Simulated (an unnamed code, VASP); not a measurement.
# What PBE and r²SCAN cost for Ge2P3

The system is a crystal of composition Ge2P3. A relaxation of cell and atoms at the r²SCAN level (5 atoms, 6×6×4 k mesh) took 60 min in VASP, with 1 MPI rank on an Intel Xeon Platinum 8488C (Sapphire Rapids).

Starting cell: 5 atoms, space group P-3m1, edges of 3.985, 3.985 and 6.199 Å, angles of 90°, 90° and 120°, 17.05 Å³ per atom. Relaxation of cell and atoms, computed with VASP 6.6.1. Settings: plane waves to 600 eV with PAW (Ge_d, P); a 6×6×4 k mesh; no spin polarisation. r²SCAN took 60 min with 1 MPI rank on an Intel Xeon Platinum 8488C (Sapphire Rapids). Result: relaxed volume 16.80 Å³/atom, no gap.

The time of r²SCAN includes a first step with PBE, which took 30 s.

Starting cell: 5 atoms, space group P-3m1, edges of 4.310, 4.310 and 5.204 Å, angles of 90°, 90° and 120°, 16.74 Å³ per atom. Relaxation of cell and atoms, run with the unnamed code. Settings: plane waves to 420 eV with PAW; a 6×6×4 k mesh; no spin polarisation; PBE. Result: relaxed volume 21.09 Å³/atom, no gap.

Each step of the r²SCAN run was launched with `mpirun -np 1 vasp_std > vasp.out`.

Each time is the wall time of a single run on a host shared with other jobs, which makes it rough. The unnamed code was a development build of December 2026. Results belong to these settings; their convergence is not shown here.
